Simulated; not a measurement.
# What PBE and HSE06 cost for NaSi63C64

The system is a supercell of composition NaSi63C64 with a charge of −2 per cell. A run at the HSE06 level (128 atoms, 1×1×1 shifted k mesh) took 79 s, on one NVIDIA H100 GPU and 4 threads of an AMD EPYC 7R13 (Zen 3), building on an earlier run. Every run below took under five minutes.

Cell: 128 atoms, edges of 12.388 Å, angles of 60°, 10.50 Å³ per atom. Single points with forces, run with an electronic-structure code. Settings: spin-polarised; total moment held. Hardware for each run: one NVIDIA H100 GPU and 4 threads of an AMD EPYC 7R13 (Zen 3).

| Method | Basis | k mesh | Gap (eV) | Largest force (eV/Å) | Net moment (μB) | Wall time | Notes |
| --- | --- | --- | --- | --- | --- | --- | --- |
| PBE | PAW (an earlier set), 420 eV | 1×1×1 shifted | 0.04 | 0.112 | 1.00 | 6.0 s | started from an earlier run |
| r²SCAN | PAW (an earlier set), 500 eV | 2×2×2 shifted | none | 0.158 | 1.00 | 12 s |  |
| HSE06 | PAW (an earlier set), 420 eV | 1×1×1 shifted | – | 0.510 | – | 79 s | started from an earlier run; also populations, field gradients and analysis of states |

No ratio to PBE is drawn for r²SCAN or HSE06, since the runs differ in settings. At one k point in this cell, the results of HSE06 may be off.

Each time is the wall time of a single run on a shared host, where other jobs can slow it. Other jobs may have used the GPU too. The program was a development build of December 2026, and later builds may differ in speed. With spin, its times can include a search for a lower state. Gaps lie between the cell's highest filled and lowest empty level on the k mesh. The results hold for the settings shown, and need not be converged.
